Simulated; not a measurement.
# CH3NSi: results and run times by method

CH3NSi has 6 atoms, and is taken here as neutral and with spin multiplicity 1. A run at the CCSD(T)/def2-TZVPP level (146 basis functions) finished in 12 s, on 2 threads of an Intel Xeon Platinum 8259CL (Cascade Lake).

Neighbour distances: Si–C 1.71 Å, C–N 1.28 Å, Si–H 1.53 Å, N–H 1.01 Å. Single points, run with an electronic-structure code. Settings: def2-TZVPP (146 functions). Each one ran with 2 threads of an Intel Xeon Platinum 8259CL (Cascade Lake).
- PBE-D4: 1.3 s; energy −383.84530 hartree
- r²SCAN-D4: 2.0 s; energy −384.02014 hartree
- B3LYP-D4: 2.0 s; energy −384.13262 hartree
- PBE0-D4: 1.8 s; energy −383.86883 hartree, HOMO–LUMO gap 5.44 eV
- ωB97M-V: 4.8 s; energy −384.04307 hartree
- CCSD(T) (7 frozen orbitals): 12 s; energy −383.45687 hartree, correlation energy −0.52042 hartree

With matching settings and hardware, r²SCAN-D4 took about 1.5 times as long as PBE-D4, ωB97M-V about 3.7 times and CCSD(T) about 8.9 times.

The CCSD(T) run was launched with `dft run in.yaml --threads 2 --pin off --events-out ev --progress --plain --max-ram 4352MiB`.

Times are wall-clock times, each measured once on a host shared with other jobs, which makes it rough. The program was a development build of December 2026, and later builds may differ in speed. Unless noted, its times include a search for a lower state from other starts. The results hold for the settings shown, and need not be converged.
